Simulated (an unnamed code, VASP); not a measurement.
# What r²SCAN cost for Hf2O

The system is a crystal of composition Hf2O. A relaxation of cell and atoms at the r²SCAN level (3 atoms, 18×18×8 k mesh) finished in 5.7 min in the unnamed code, on 1 thread of an Arm Neoverse V2.

Starting cell: 3 atoms, space group P-3m1, edges of 3.213, 3.213 and 5.134 Å, angles of 90°, 90° and 120°, 15.30 Å³ per atom. Relaxation of cell and atoms, run with the unnamed code. Further output: fields on a grid. Settings: plane waves to 500 eV with PAW; an 18×18×8 k mesh; no spin polarisation. r²SCAN took 5.7 min on 1 thread of an Arm Neoverse V2. Result: relaxed volume 15.30 Å³/atom, no gap.

Another cell: 3 atoms, space group P-3m1, edges of 3.232, 3.232 and 5.172 Å, angles of 90°, 90° and 120°, 15.60 Å³ per atom. Single point with forces, stress and fields on a grid, computed with VASP 6.6.1. Settings: plane waves to 600 eV with PAW (Hf_pv, O); a 12×12×8 k mesh; no spin polarisation; PBE. Result: no gap, pressure −1.6 GPa, largest force 0.083 eV/Å.

The r²SCAN run was launched with `dft run input.yaml --threads 1 --pin off --max-ram 2560MiB --backend cpu --events-out ev --progress --plain --runs-dir out`.

Each time is the wall time of a single run on a host shared with other jobs, which makes it rough. The times of the unnamed code are those of a development build of December 2026. The results hold for the settings shown, and need not be converged.
